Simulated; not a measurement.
# How long does HSE06 take for Ca33F63?

The system is a supercell of composition Ca33F63 with a charge of −1 per cell. A run at the HSE06 level (96 atoms, 1×1×1 shifted k mesh) needed 58 s, on one NVIDIA GB300 GPU and 8 threads of an Arm Neoverse V2. Every run below took under a minute.

Cell: 96 atoms, edges of 10.843 Å, angles of 90°, 13.28 Å³ per atom. Single point with forces, populations and analysis of states, computed with an electronic-structure code. Settings: plane waves to 420 eV with PAW; a 1×1×1 shifted k mesh; no spin polarisation; symmetry off. HSE06 took 58 s on one NVIDIA GB300 GPU and 8 threads of an Arm Neoverse V2. Result: gap 0.85 eV, largest force 0.327 eV/Å.

Starting cell: 96 atoms, edges of 10.843 Å, angles of 90°, 13.28 Å³ per atom. Its atoms' positions may differ from those above. Relaxation of the atoms, computed with an electronic-structure code. Further output: populations. Settings: plane waves to 420 eV with PAW; a 1×1×1 shifted k mesh; no spin polarisation; symmetry off. PBEsol took 35 s on one NVIDIA GB300 GPU and 8 threads of an Arm Neoverse V2. Result: gap 0.28 eV.

The HSE06 run was launched with `dft run in.yaml --threads 8 --pin off --max-ram 118750MiB --runs-dir r --events-out ev --progress --plain --backend cuda --devices 0,`.

Each time is the wall time of a single run on a host shared with other jobs, which makes it rough. Other jobs may have used the GPU too. The program was a development build of December 2026, and later builds may differ in speed. Gaps lie between the cell's highest filled and lowest empty level on the k mesh. The results hold for the settings shown, and need not be converged.
